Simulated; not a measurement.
C2H11AlSi2 at 3 levels of theory: results, times and hardware

C2H11AlSi2 (SMILES [CH3][Al]([SiH3])[CH2][SiH3]) has 16 atoms, and is taken here as neutral and with spin multiplicity 1. A run at the CCSD(T)/def2-SVP level (137 basis functions) needed 19 s, on 2 threads of an Arm Neoverse V2. Every run below took under a minute.

Neighbour distances include: Al–Si 2.47 Å, Si–C 1.89 Å, Al–C 1.97 Å, Si–H 1.51 Å. Single points, run with an electronic-structure code. Hardware for each run: 2 threads of an Arm Neoverse V2.

Method   Basis                       Energy (hartree)  Correlation energy (hartree)  Wall time  Notes
MP2      def2-TZVPP (342 functions)  −902.67890        −0.69359                      13 s       17 frozen orbitals
CCSD(T)  def2-SVP (137 functions)    −902.27307        −0.66388                      19 s       17 frozen orbitals

No ratio is drawn from the two times, since the runs differ in settings.

Another geometry was used too. Neighbour distances include: Al–Si 2.43 Å, Si–C 1.90 Å, Al–C 2.00 to 2.01 Å, Si–H 1.47 to 1.48 Å. Single point, run with an electronic-structure code. Settings: def2-SVP (137 functions); no search from other starts. r²SCAN-D4 took 3.3 s on 2 threads of an Arm Neoverse V2. Result: energy −903.78934 hartree, HOMO–LUMO gap 4.42 eV.

The CCSD(T)/def2-SVP run was launched with:
    dft run input.yaml --threads 2 --pin off --max-ram 5220MiB --events-out events.jsonl --progress --plain --runs-dir runs

Times are wall-clock times, each measured once on a shared host, where other jobs can slow it. The program was a development build of December 2026, and later builds may differ in speed. Unless noted, its times include a search for a lower state from other starts. Results belong to these settings; their convergence is not shown here.
